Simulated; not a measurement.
# How long does CCSD(T) take for AsP3?

AsP3 has 4 atoms, and is taken here as neutral and with spin multiplicity 1. A run at the CCSD(T)/def2-TZVPP level (174 basis functions) needed 23 s, on 4 threads of an Arm Neoverse V2, building on an earlier run. Every run below took under a minute.

Neighbour distances: As–P 2.27 Å, P–P 2.14 to 2.39 Å. Single points, computed with an electronic-structure code. Settings: no search from other starts; started from an earlier run. Each run used 4 threads of an Arm Neoverse V2.

| Method | Basis | Energy (hartree) | Correlation energy (hartree) | HOMO–LUMO gap (eV) | Dipole (D) | Wall time | Notes |
| --- | --- | --- | --- | --- | --- | --- | --- |
| PBE-D4 | def2-TZVP (159 functions) | −3259.18404 | – | 1.23 | 0.90 | 1.2 s | also forces |
| r²SCAN-D4 | def2-TZVP (159 functions) | −3259.88024 | – | 1.40 | – | 2.7 s |  |
| BHLYP-D4 | def2-TZVP (159 functions) | −3259.92775 | – | 4.06 | – | 1.9 s |  |
| PBE0-D4 | def2-TZVP (159 functions) | −3259.31179 | – | 2.65 | – | 1.8 s |  |
| PBE-QIDH | def2-TZVP (159 functions) | −3258.71356 | – | – | – | 2.9 s | 24 frozen orbitals |
| CCSD(T) | def2-TZVPP (174 functions) | −3257.16716 | −0.76684 | – | – | 23 s | 24 frozen orbitals |

No ratio to PBE-D4/def2-TZVP is drawn for the higher levels, since the runs differ in settings.

The CCSD(T)/def2-TZVPP run was launched with `dft run in.yaml --threads 4 --pin off --events-out ev --progress --plain --max-ram 3916MiB`.

Each time is the wall time of a single run on a host shared with other jobs, which makes it rough. The program was a development build of December 2026, and later builds may differ in speed. The results hold for the settings shown, and need not be converged.
